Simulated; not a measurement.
# What r²SCAN and CCSD(T) cost for CH9N4Nb

CH9N4Nb has 15 atoms, and is taken here as neutral and with spin multiplicity 1. A run at the CCSD(T)/def2-SVP level (146 basis functions) took 2.0 min, on 2 threads of an Arm Neoverse V1.

Neighbour distances include: Nb–N 1.78 to 2.28 Å, Nb–C 1.94 Å, N–N 1.35 Å, N–H 1.02 Å. Single points, run with an electronic-structure code. Settings: core potential. Each one ran with 2 threads of an Arm Neoverse V1.
- MP2 (def2-TZVPP, 337 functions; 5 frozen orbitals): 22 s; energy −318.90176 hartree, correlation energy −1.54608 hartree
- CCSD(T) (def2-SVP, 146 functions; 5 frozen orbitals): 2.0 min; energy −318.29648 hartree, correlation energy −1.27011 hartree

No cost ratio is given, since the runs differ in settings.

Another geometry was used too. Neighbour distances include: Nb–N 1.78 to 2.75 Å, Nb–C 2.02 Å, N–N 1.35 Å, N–H 1.02 Å. Single point, computed with an electronic-structure code. Settings: def2-SVP (146 functions); no search from other starts; core potential. r²SCAN-D4 took 5.1 s on 2 threads of an Arm Neoverse V1. Result: energy −319.17984 hartree, HOMO–LUMO gap 2.87 eV.

The CCSD(T)/def2-SVP run was launched with `dft run input.yaml --threads 2 --pin off --max-ram 6090MiB --events-out events.jsonl --progress --plain --runs-dir runs`.

Each time is the wall time of a single run on a host shared with other jobs, which makes it rough. The program was a development build of December 2026, and later builds may differ in speed. Unless noted, its times include a search for a lower state from other starts. Results belong to these settings; their convergence is not shown here.
